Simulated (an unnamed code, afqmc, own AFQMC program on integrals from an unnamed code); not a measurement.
# CH4BrOSn: results and run times by method

CH4BrOSn has 8 atoms, and is taken here as neutral and with spin multiplicity 2. A run at the CCSD(T)/def2-QZVPP level (405 basis functions) took 2.0 min in the unnamed code, on one NVIDIA H100 GPU and 1 thread of an AMD EPYC 7R13 (Zen 3).

Neighbour distances include: Sn–Br 2.53 Å, Sn–O 1.99 Å, C–O 1.40 Å, Sn–H 1.75 Å. Single points, computed with the unnamed code. Settings: unrestricted; core potential. Each run used one NVIDIA H100 GPU and 1 thread of an AMD EPYC 7R13 (Zen 3).

| Method | Basis | Energy (hartree) | Correlation energy (hartree) | Wall time | Notes |
| --- | --- | --- | --- | --- | --- |
| PBE | def2-TZVP (184 functions) | −2903.73961 | – | 6.5 s |  |
| r²SCAN | def2-TZVP (184 functions) | −2904.26934 | – | 5.5 s |  |
| B3LYP | def2-TZVP (184 functions) | −2904.36900 | – | 4.9 s |  |
| PBE0 | def2-TZVP (184 functions) | −2903.83874 | – | 7.5 s |  |
| ωB97M-V | def2-TZVP (184 functions) | −2904.01839 | – | 15 s |  |
| B2PLYP | def2-TZVP (184 functions) | −2903.47474 | – | 9.5 s | 25 frozen orbitals |
| CCSD(T) | def2-TZVPP (216 functions) | −2901.63123 | −0.72708 | 12 s | 25 frozen orbitals |
| CCSD(T) | def2-QZVPP (405 functions) | −2901.74233 | −0.78065 | 2.0 min | 25 frozen orbitals |

No ratio to PBE/def2-TZVP is drawn for the higher levels, because of different settings or searches for a lower state.

The geometry is the same as above. Single point, run with afqmc (an in-house AFQMC program). Settings: def2-SVP (106 functions); unrestricted; 25 correlated electrons; integrals made beforehand. AFQMC/CISD (phaseless, with the CISD trial state; statistical error 0.27 millihartree) result: energy −2901.01282 hartree.

The CCSD(T)/def2-QZVPP run was launched with `dft run in.yaml --threads 1 --pin off --events-out ev --progress --plain --max-ram 16896MiB --backend cuda --devices 0, --max-vram 18GiB`.

Each time is the wall time of a single run on a shared host, where other jobs can slow it. Other jobs may have used the GPU too. The times of the unnamed code are those of a development build of December 2026. Unless noted, its times include a search for a lower state from other starts. Results belong to these settings; their convergence is not shown here.
